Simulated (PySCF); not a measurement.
C3H2NS at 6 levels of theory: results, times and hardware

C3H2NS (SMILES [c]1nccs1) has 7 atoms, and is taken here as neutral and with spin multiplicity 2. A run at the PBE0-D3(BJ)/def2-TZVP level (173 basis functions) needed 9.2 s in PySCF, on 1 thread of an AMD EPYC 7B13 (Zen 3). Every run below took under a minute.

Neighbour distances: C–S 1.72 to 1.74 Å, C–N 1.26 to 1.38 Å, C–C 1.37 Å, C–H 1.09 Å. Single points, computed with PySCF 2.14.0 (with in-house routines). Settings: def2-TZVP (173 functions); unrestricted; density fitting. Hardware for each run: 1 thread of an AMD EPYC 7B13 (Zen 3).

Method        Energy (hartree)  Dipole (D)  Wall time
BLYP-D3(BJ)   −568.40954        2.26        15 s
BP86-D3(BJ)   −568.50342        2.25        13 s
M06-L         −568.41640        2.10        27 s
HF            −566.73498        2.10        4.3 s
PBE0-D3(BJ)   −568.11361        2.25        9.2 s
ωB97X-D3(BJ)  −568.51602        2.30        11 s

With matching settings and hardware, PBE0-D3(BJ) took about 0.63 times as long as BLYP-D3(BJ). A ratio under one can come from fewer iterations or a quieter host. No ratio to BLYP-D3(BJ) is drawn for M06-L, since the runs differ in settings. ⟨S²⟩ of the unrestricted determinant reaches 1.04, against 0.75 for a pure spin state.

Times are wall-clock times, each measured once on a host shared with other jobs, which makes it rough. The results hold for the settings shown, and need not be converged.
